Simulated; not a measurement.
# Timings for BePd3: PBE and r²SCAN

The system is a crystal of composition BePd3. A relaxation of cell and atoms at the r²SCAN level (8 atoms, 14×14×6 k mesh) took 2.5 min, on 4 threads of an Intel Xeon 6975P-C (Granite Rapids). Every run below took under ten minutes.

Starting cell: 8 atoms, space group Cmcm, edges of 5.028, 5.028 and 7.632 Å, angles of 90°, 90° and 147°, 13.13 Å³ per atom. Relaxations of cell and atoms, run with an electronic-structure code. Settings: a 14×14×6 k mesh; no spin polarisation.
- PBE (plane waves to 420 eV with PAW): 8.6 min on 1 thread of an Intel Xeon Platinum 8259CL (Cascade Lake); relaxed volume 13.38 Å³/atom, no gap
- r²SCAN (plane waves to 500 eV with PAW): 2.5 min on 4 threads of an Intel Xeon 6975P-C (Granite Rapids); relaxed volume 13.06 Å³/atom, no gap

No ratio is drawn from the two times, since the runs differ in hardware and settings.

The r²SCAN run was launched with `dft run input.yaml --threads 4 --pin off --max-ram 10240MiB --backend cpu --events-out ev --progress --plain --runs-dir out`.

Times are wall-clock times, each measured once on a shared host, where other jobs can slow it. The program was a development build of December 2026, and later builds may differ in speed. Results belong to these settings; their convergence is not shown here.
